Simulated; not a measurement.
Pb3AsP: results and run times by method

The system is a crystal of composition Pb3AsP. A run at the r²SCAN level (5 atoms, 4×4×4 k mesh) needed 6.2 s, on 2 threads of an Intel Xeon Platinum 8488C (Sapphire Rapids). Every run below took under ten seconds.

Cell: 5 atoms, space group Pm-3m, edges of 6.380 Å, angles of 90°, 51.94 Å³ per atom. Single points with forces and stress, computed with an electronic-structure code. Settings: a 4×4×4 k mesh; no spin polarisation.

Method  Basis        Gap (eV)  Pressure (GPa)  Wall time  Hardware
PBEsol  PAW, 420 eV  none      −6.3            4.6 s      1 thread, Intel Xeon Platinum 8488C (Sapphire Rapids)
r²SCAN  PAW, 500 eV  none      −6.1            6.2 s      2 threads, Intel Xeon Platinum 8488C (Sapphire Rapids)

No cost ratio is given, since the runs differ in hardware and settings.

The r²SCAN run was launched with:
    dft run input.yaml --threads 2 --pin off --max-ram 5120MiB --backend cpu --events-out ev --progress --plain --runs-dir out

Each time is the wall time of a single run on a shared host, where other jobs can slow it. The times of the program are those of a development build of December 2026. Results belong to these settings; their convergence is not shown here.
